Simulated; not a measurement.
# GaBGeH3Cl at 2 levels of theory: results, times and hardware

GaBGeH3Cl has 7 atoms, and is taken here as neutral and with spin multiplicity 1. A run at the r²SCAN-D4/def2-SVP level (111 basis functions) took 2.7 s, on 2 threads of an Intel Xeon Platinum 8259CL (Cascade Lake). Every run below took under ten seconds.

Neighbour distances include: Ge–Cl 2.28 Å, Ga–Cl 2.51 Å, B–Ge 2.14 Å, Ga–B 2.17 Å. Single points, computed with an electronic-structure code. Each one ran with 2 threads of an Intel Xeon Platinum 8259CL (Cascade Lake).

| Method | Basis | Energy (hartree) | HOMO–LUMO gap (eV) | Wall time | Notes |
| --- | --- | --- | --- | --- | --- |
| r²SCAN-D4 | def2-SVP (111 functions) | −4487.97768 | 1.77 | 2.7 s | no search from other starts |
| HF | STO-3G (53 functions) | −4433.28816 | – | 1.4 s |  |

No ratio is drawn from the two times, since the runs differ in settings.

The r²SCAN-D4/def2-SVP run was launched with `dft run input.yaml --threads 2 --pin off --max-ram 4350MiB --events-out events.jsonl --progress --plain --runs-dir runs`.

Each time is the wall time of a single run on a shared host, where other jobs can slow it. The times of the program are those of a development build of December 2026. Unless noted, its times include a search for a lower state from other starts. Results belong to these settings; their convergence is not shown here.
